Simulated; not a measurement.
# Ca31NbF64 at 2 levels of theory: results, times and hardware

The system is a supercell of composition Ca31NbF64 with a charge of +2 per cell. A run at the HSE06 level (96 atoms, 1×1×1 shifted k mesh) finished in 66 s, on one NVIDIA GB200 GPU and 8 threads of an Arm Neoverse V2. Every run below took under five minutes.

Cell: 96 atoms, edges of 10.843 Å, angles of 90°, 13.28 Å³ per atom. Single points with forces, populations and analysis of states, computed with an electronic-structure code. Settings: a 1×1×1 shifted k mesh; spin-polarised; symmetry off. Each run used one NVIDIA GB200 GPU and 8 threads of an Arm Neoverse V2.

| Method | Basis | Gap (eV) | Largest force (eV/Å) | Net moment (μB) | Wall time |
| --- | --- | --- | --- | --- | --- |
| r²SCAN | PAW, 500 eV | 0.60 | 0.199 | 1.00 | 8.1 s |
| HSE06 | PAW, 420 eV | 2.21 | 0.197 | 1.00 | 66 s |

No cost ratio is given, since the runs differ in settings.

The HSE06 run was launched with `dft run in.yaml --threads 8 --pin off --max-ram 118750MiB --runs-dir r --events-out ev --progress --plain --backend cuda --devices 0, --max-vram 170GiB`.

Each time is the wall time of a single run on a shared host, where other jobs can slow it. Other jobs may have used the GPU too. The program was a development build of December 2026, and later builds may differ in speed. With spin, its times can include a search for a lower state. Gaps lie between the cell's highest filled and lowest empty level on the k mesh. Results belong to these settings; their convergence is not shown here.
